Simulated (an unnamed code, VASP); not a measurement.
BeTeSe3: results and run times by method

The system is a crystal of composition BeTeSe3. A relaxation of cell and atoms at the r²SCAN+rVV10 level (10 atoms, 4×4×4 k mesh) finished in 5.4 min in the unnamed code, on 4 threads of an Arm Neoverse V2.

Starting cell: 10 atoms, space group R3c, edges of 6.999 Å, angles of 56.6°, 22.35 Å³ per atom. Relaxation of cell and atoms, computed with the unnamed code. Settings: plane waves to 500 eV with PAW; a 4×4×4 k mesh; no spin polarisation. r²SCAN+rVV10 took 5.4 min on 4 threads of an Arm Neoverse V2. Result: relaxed volume 27.81 Å³/atom, gap 1.44 eV.

The cell is the same as at the start above. Single point with forces and stress, computed with VASP 6.6.1. Settings: plane waves to 600 eV with PAW (Be, Se, Te); a 4×4×4 k mesh; no spin polarisation; PBEsol. Result: gap 0.37 eV, pressure 0.1 GPa, largest force 0.026 eV/Å.

The r²SCAN+rVV10 run was launched with:
    dft run input.yaml --threads 4 --pin off --max-ram 4608MiB --backend cpu --events-out ev --progress --plain --runs-dir out

Times are wall-clock times, each measured once on a host shared with other jobs, which makes it rough. The unnamed code was a development build of December 2026, and later builds may differ in speed. Gaps are read on the k mesh, which can miss the band edges. The results hold for the settings shown, and need not be converged.
